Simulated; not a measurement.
BSiNH at 13 levels of theory: results, times and hardware

BSiNH has 4 atoms, and is taken here with a charge of +1 and with spin multiplicity 3, which need not be its ground state. A run at the CCSD(T)/def2-QZVPP level (214 basis functions) took 50 s, on 4 threads of an Arm Neoverse V1.

Neighbour distances: Si–N 1.77 Å, B–Si 2.00 Å, B–N 1.37 Å, N–H 1.01 Å. Single points, computed with an electronic-structure code.

Method            Basis                       Energy (hartree)  Correlation energy (hartree)  Wall time  Hardware                                            Notes
PBE               cc-pVDZ (51 functions)      −369.03831        –                             3.0 s      1 thread, AMD EPYC                                  unrestricted
B97M-V            cc-pVDZ (51 functions)      −369.21459        –                             7.5 s      1 thread, AMD EPYC                                  unrestricted
r²SCAN            cc-pVDZ (51 functions)      −369.21730        –                             6.5 s      1 thread, AMD EPYC                                  unrestricted
HF                cc-pVDZ (51 functions)      −368.29395        –                             2.5 s      1 thread, AMD EPYC                                  unrestricted
B3LYP             cc-pVDZ (51 functions)      −369.30525        –                             4.3 s      1 thread, AMD EPYC                                  unrestricted
PBE0              cc-pVDZ (51 functions)      −369.06808        –                             3.5 s      1 thread, AMD EPYC                                  unrestricted
ωB97M-V           cc-pVDZ (51 functions)      −369.24310        –                             11 s       1 thread, AMD EPYC                                  unrestricted
B2PLYP            cc-pVDZ (51 functions)      −369.08316        –                             6.0 s      1 thread, AMD EPYC                                  7 frozen orbitals; unrestricted
MP2               cc-pVDZ (51 functions)      −368.56432        −0.27873                      3.9 s      1 thread, AMD EPYC                                  7 frozen orbitals; restricted open-shell
RPA@PBE           cc-pVDZ (51 functions)      −368.73504        −0.46752                      3.4 s      1 thread, AMD EPYC                                  7 frozen orbitals; unrestricted
SC-NEVPT2(10,10)  cc-pVDZ (51 functions)      −368.54973        –                             24 s       1 thread, AMD EPYC                                  frozen core; restricted open-shell
CCSD(T)           cc-pVDZ (51 functions)      −368.60200        −0.30805                      14 s       1 thread, AMD EPYC                                  7 frozen orbitals; unrestricted
CCSD(T)           cc-pVTZ (108 functions)     −368.70062        −0.36937                      7.5 s      1 × NVIDIA H100 + 2 threads, AMD EPYC 7R13 (Zen 3)  7 frozen orbitals; unrestricted; also forces
CCSD(T)           def2-QZVPP (214 functions)  −368.73182        −0.38942                      50 s       4 threads, Arm Neoverse V1                          7 frozen orbitals; unrestricted
CCSDT(Q)          cc-pVDZ (51 functions)      −368.60461        −0.31066                      1.9 min    1 thread, AMD EPYC                                  7 frozen orbitals; unrestricted

No ratio to PBE/cc-pVDZ is drawn for the higher levels, because of different hardware or settings or searches for a lower state. CCSDT(Q)/cc-pVDZ lies 2.61 millihartree below CCSD(T)/cc-pVDZ. A busy host probably lengthened the run of MP2/cc-pVDZ.

The CCSD(T)/def2-QZVPP run was launched with:
    dft run in.yaml --threads 4 --pin off --events-out ev --progress --plain --max-ram 9574MiB

Each time is the wall time of a single run on a host shared with other jobs, which makes it rough. Other jobs may have used the GPU too. The program was a development build of December 2026, and later builds may differ in speed. Unless noted, its times include a search for a lower state from other starts. Results belong to these settings; their convergence is not shown here.
